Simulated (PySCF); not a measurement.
# C6H8O at 2 levels of theory: results, times and hardware

C6H8O (SMILES C=CC1C=COC1) has 15 atoms, and is taken here as neutral and with spin multiplicity 1. A run at the B3LYP/def2-SVP level (138 basis functions) finished in 7.7 s in PySCF, on 1 thread of an Arm Neoverse V1. Every run below took under a minute.

Neighbour distances: C–O 1.36 to 1.43 Å, C–C 1.32 to 1.55 Å, C–H 1.07 to 1.10 Å. NMR calculation, computed with PySCF 2.14.0 (with in-house routines). Settings: pcSseg-1 (159 functions); density fitting; continuum solvent, methanol. B97-2 took 18 s on 1 thread of an Arm Neoverse V1. Result: mean C shielding 76.9 ppm, mean H shielding 26.44 ppm, HOMO–LUMO gap 6.14 eV.

The geometry is the same as above. Single point, computed with PySCF 2.14.0 (with in-house routines). Settings: def2-SVP (138 functions); density fitting; continuum solvent, methanol. B3LYP took 7.7 s on 1 thread of an Arm Neoverse V1. Result: energy −308.38951 hartree, HOMO–LUMO gap 6.03 eV, dipole 1.28 D.

Each time is the wall time of a single run on a shared host, where other jobs can slow it. The results hold for the settings shown, and need not be converged.
